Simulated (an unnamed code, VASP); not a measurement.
# SnTe2: results and run times by method

The system is a crystal of composition SnTe2. A run at the HSE06 level (3 atoms, 4×4×4 k mesh) needed 29 min in VASP, with 1 MPI rank on an Intel Xeon Platinum 8259CL (Cascade Lake).

Cell: 3 atoms, space group Fm-3m, edges of 5.234 Å, angles of 60°, 33.80 Å³ per atom. Single points, run with VASP 6.6.1. Settings: plane waves to 520 eV with PAW (Sn_d, Te); a 4×4×4 k mesh; no spin polarisation.

| Method | Gap (eV) | Pressure (GPa) | Wall time | Hardware |
| --- | --- | --- | --- | --- |
| LDA | none | −2.3 | 19 s | 1 MPI rank, Intel Xeon Platinum 8488C (Sapphire Rapids) |
| PBEsol | none | −1.4 | 25 s | 1 MPI rank, Intel Xeon Platinum 8488C (Sapphire Rapids) |
| r²SCAN-D3(BJ) | none | −0.5 | 79 s | 1 MPI rank, Intel Xeon Platinum 8488C (Sapphire Rapids) |
| HSE06 | none | −0.6 | 29 min | 1 MPI rank, Intel Xeon Platinum 8259CL (Cascade Lake) |

On like hardware and at like settings, r²SCAN-D3(BJ) took about 4.2 times as long as LDA. No ratio to LDA is drawn for HSE06, since the runs differ in hardware. The times of r²SCAN-D3(BJ) and HSE06 include a first step with PBE, which took 19 s and 13 s.

The cell is the same as above. Single points with forces, stress and fields on a grid, computed with the unnamed code. Settings: a 4×4×4 k mesh; no spin polarisation. Hardware for each run: 4 threads of an Arm Neoverse N1.

| Method | Basis | Gap (eV) | Pressure (GPa) |
| --- | --- | --- | --- |
| PBE | PAW, 420 eV | none | 1.0 |
| r²SCAN | PAW, 500 eV | none | 0.4 |
| HSE06 | PAW, 420 eV | none | −0.4 |

Starting cell: 3 atoms, space group Fm-3m, edges of 5.259 Å, angles of 60°, 34.29 Å³ per atom. Relaxation of cell and atoms, run with VASP 6.6.1. Settings: plane waves to 600 eV with PAW (Sn_d, Te); a 6×6×6 k mesh; no spin polarisation. r²SCAN took 3.5 min with 1 MPI rank on an AMD EPYC 9R45 (Zen 5). Result: relaxed volume 33.80 Å³/atom, no gap.

The time of r²SCAN includes a first step with PBE, which took 15 s.

Each step of the HSE06 (VASP) run was launched with `mpirun -np 1 vasp_std > vasp.out`.

Times are wall-clock times, each measured once on a shared host, where other jobs can slow it. Results belong to these settings; their convergence is not shown here.
